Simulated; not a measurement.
Sr4Zr3TiO12 at 2 levels of theory: results, times and hardware

The system is a periodic cell of composition Sr4Zr3TiO12. A run at the r²SCAN level (40 atoms, 1×1×1 shifted k mesh) finished in 43 s, on 2 threads of an AMD EPYC 7R13 (Zen 3). Every run below took under a minute.

Starting cell: 40 atoms, edges of 8.141 Å, angles of 90°, 13.49 Å³ per atom. Relaxation of the atoms and part of the cell, computed with an electronic-structure code. Further output: populations. Settings: plane waves to 420 eV with PAW; a 1×1×1 shifted k mesh; no spin polarisation; symmetry off. PBEsol took 24 s on one NVIDIA H100 GPU and 2 threads of an AMD EPYC 7R13 (Zen 3). Result: relaxed volume 13.22 Å³/atom, gap 3.44 eV.

Another cell: 40 atoms, edges of 8.086 Å, angles of 90°, 13.22 Å³ per atom. Single point with forces, populations and analysis of states, computed with an electronic-structure code. Settings: plane waves to 500 eV with PAW; a 1×1×1 shifted k mesh; no spin polarisation; symmetry off. r²SCAN took 43 s on 2 threads of an AMD EPYC 7R13 (Zen 3). Result: gap 3.85 eV, largest force 0.069 eV/Å.

The r²SCAN run was launched with:
    dft run in.yaml --threads 2 --pin off --max-ram 30400MiB --runs-dir r --events-out ev --progress --plain

Each time is the wall time of a single run on a host shared with other jobs, which makes it rough. Other jobs may have used the GPU too. The times of the program are those of a development build of December 2026. Gaps are read on the k mesh, which can miss the band edges. The 1×1×1 mesh is coarse, and a denser one would cost more. The results hold for the settings shown, and need not be converged.
